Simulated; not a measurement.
# C7H5NO at 8 levels of theory: results, times and hardware

C7H5NO has 14 atoms, and is taken here with a charge of +1 and with spin multiplicity 2. A run at the CCSD(T)/def2-TZVPP level (349 basis functions) finished in 2.0 min, on one NVIDIA H100 GPU and 2 threads of an AMD EPYC 7R13 (Zen 3). Every run below took under five minutes.

Neighbour distances: C–O 1.36 Å, C–N 1.28 to 1.39 Å, C–C 1.38 to 1.40 Å, C–H 1.08 Å. Single points, computed with an electronic-structure code. Settings: unrestricted. Each one ran with one NVIDIA H100 GPU and 2 threads of an AMD EPYC 7R13 (Zen 3).

| Method | Basis | Energy (hartree) | Correlation energy (hartree) | Wall time | Notes |
| --- | --- | --- | --- | --- | --- |
| PBE-D4 | def2-TZVPP (349 functions) | −399.08713 | – | 6.0 s |  |
| r²SCAN-D4 | def2-TZVPP (349 functions) | −399.33806 | – | 12 s |  |
| B3LYP-D4 | def2-TZVPP (349 functions) | −399.57321 | – | 11 s |  |
| PBE0-D4 | def2-TZVPP (349 functions) | −399.10120 | – | 9.0 s |  |
| ωB97M-V | def2-TZVPP (349 functions) | −399.41533 | – | 19 s |  |
| B2PLYP | def2-TZVPP (349 functions) | −399.22438 | – | 14 s | 9 frozen orbitals |
| MP2 | def2-QZVPP (663 functions) | −398.71341 | −1.53343 | 35 s | 9 frozen orbitals |
| CCSD(T) | def2-TZVPP (349 functions) | −398.71178 | −1.54831 | 2.0 min | 9 frozen orbitals |

No ratio to PBE-D4/def2-TZVPP is drawn for the higher levels, because of different settings or searches for a lower state. ⟨S²⟩ of the unrestricted determinant reaches 0.91, against 0.75 for a pure spin state.

The CCSD(T)/def2-TZVPP run was launched with `dft run in.yaml --threads 2 --pin off --events-out ev --progress --plain --max-ram 31744MiB --backend cuda --devices 0, --max-vram 18GiB`.

Times are wall-clock times, each measured once on a shared host, where other jobs can slow it. Other jobs may have used the GPU too. The program was a development build of December 2026, and later builds may differ in speed. Unless noted, its times include a search for a lower state from other starts. Results belong to these settings; their convergence is not shown here.
